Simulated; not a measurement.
# C2H8N2Si at 8 levels of theory: results, times and hardware

C2H8N2Si (SMILES C=NCN[SiH3]) has 13 atoms, and is taken here as neutral and with spin multiplicity 1. A run at the CCSD(T)/def2-TZVPP level (278 basis functions) finished in 3.9 min, on 4 threads of an Arm Neoverse V1.

Neighbour distances include: Si–N 1.73 Å, C–N 1.26 to 1.45 Å, Si–H 1.49 Å, N–H 1.01 Å. Single points, run with an electronic-structure code. Each run used 4 threads of an Arm Neoverse V1.

| Method | Basis | Energy (hartree) | Correlation energy (hartree) | HOMO–LUMO gap (eV) | Dipole (D) | Wall time | Notes |
| --- | --- | --- | --- | --- | --- | --- | --- |
| PBE-D4 | def2-TZVPP (278 functions) | −479.69829 | – | 4.15 | 0.94 | 2.8 s | also forces |
| r²SCAN-D4 | def2-TZVPP (278 functions) | −479.94736 | – | 4.65 | 0.99 | 5.5 s | also forces |
| B3LYP-D4 | def2-TZVPP (278 functions) | −480.13178 | – | 6.14 | 1.04 | 6.0 s | also forces |
| PBE0-D4 | def2-TZVPP (278 functions) | −479.74269 | – | 6.63 | – | 3.4 s |  |
| ωB97X-V | def2-TZVPP (278 functions) | −479.98297 | – | 11.35 | – | 9.0 s |  |
| B2PLYP | def2-TZVPP (278 functions) | −479.80444 | – | – | – | 7.0 s | 9 frozen orbitals |
| MP2 | def2-QZVPP (538 functions) | −479.24507 | −0.93130 | – | – | 30 s | 9 frozen orbitals |
| CCSD(T) | def2-TZVPP (278 functions) | −479.25355 | −0.95804 | – | – | 3.9 min | 9 frozen orbitals |

At the same numerical settings on the same kind of machine, r²SCAN-D4/def2-TZVPP took about 2.0 times as long as PBE-D4/def2-TZVPP, and B3LYP-D4/def2-TZVPP about 2.2 times. No ratio to PBE-D4/def2-TZVPP is drawn for the other higher levels, since the runs differ in settings.

The CCSD(T)/def2-TZVPP run was launched with `dft run in.yaml --threads 4 --pin off --events-out ev --progress --plain --max-ram 10444MiB`.

Each time is the wall time of a single run on a host shared with other jobs, which makes it rough. The program was a development build of December 2026, and later builds may differ in speed. Unless noted, its times include a search for a lower state from other starts. The results hold for the settings shown, and need not be converged.
